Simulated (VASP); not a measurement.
# What PBEsol and HSE06 cost for Mg8Ga3Al13O32

The system is a periodic cell of composition Mg8Ga3Al13O32. A run at the HSE06 level (56 atoms, 1×1×1 k mesh) needed 2.7 min in VASP, on one NVIDIA H100 GPU and 1 MPI rank on an AMD EPYC 7R13 (Zen 3).

Cell: 56 atoms, space group C2/m, edges of 8.155 Å, angles of 90°, 9.68 Å³ per atom. Single points with forces and stress, computed with VASP 6.6.1. Settings: no spin polarisation.
- PBEsol (plane waves to 600 eV with PAW (Al, Ga_d, Mg, O); 1×1×1 shifted mesh; symmetry off): 17 min with 1 MPI rank on a virtual AMD Turin; gap 5.57 eV, pressure −0.2 GPa, largest force 0.050 eV/Å
- HSE06 (plane waves to 520 eV with PAW (Al, Ga_d, Mg, O); 1×1×1 mesh; PRECFOCK = Fast; also fields on a grid): 2.7 min on one NVIDIA H100 GPU and 1 MPI rank on an AMD EPYC 7R13 (Zen 3); gap 6.51 eV, pressure −2.2 GPa, largest force 0.130 eV/Å

No cost ratio is given, since the runs differ in hardware and settings. The time of HSE06 includes a first step with PBE, which took 35 s. A busy host probably lengthened the run of PBEsol.

Each step of the HSE06 run was launched with `mpirun -np 1 vasp_gam > vasp.out`.

Times are wall-clock times, each measured once on a shared host, where other jobs can slow it. Other jobs may have used the GPU too. Gaps are read on the k mesh, which can miss the band edges. The 1×1×1 mesh is coarse, and a denser one would cost more. Results belong to these settings; their convergence is not shown here.
